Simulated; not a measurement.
# Sn2SCl6 at 3 levels of theory: results, times and hardware

Sn2SCl6 has 9 atoms, and is taken here with a charge of +1 and with spin multiplicity 2. A run at the PBE0-D4/def2-SVP level (178 basis functions) needed 16 s, on 4 threads of an Arm Neoverse V1. Every run below took under a minute.

Neighbour distances: Sn–Cl 2.34 to 2.35 Å, Sn–S 2.43 Å. Single points, run with an electronic-structure code. Settings: def2-SVP (178 functions); unrestricted; no search from other starts; core potential. Hardware for each run: 4 threads of an Arm Neoverse V1.
- BLYP-D4 (started from an earlier run): 25 s; energy −3586.86339 hartree
- PBE-D4 (started from an earlier run): 24 s; energy −3585.67456 hartree
- PBE0-D4: 16 s; energy −3585.92509 hartree

No ratio to PBE-D4 is drawn for PBE0-D4, since the runs differ in settings.

The PBE0-D4 run was launched with `dft run in.yaml --threads 4 --pin off --events-out ev --progress --plain --max-ram 4787MiB`.

Times are wall-clock times, each measured once on a host shared with other jobs, which makes it rough. The times of the program are those of a development build of December 2026. Results belong to these settings; their convergence is not shown here.
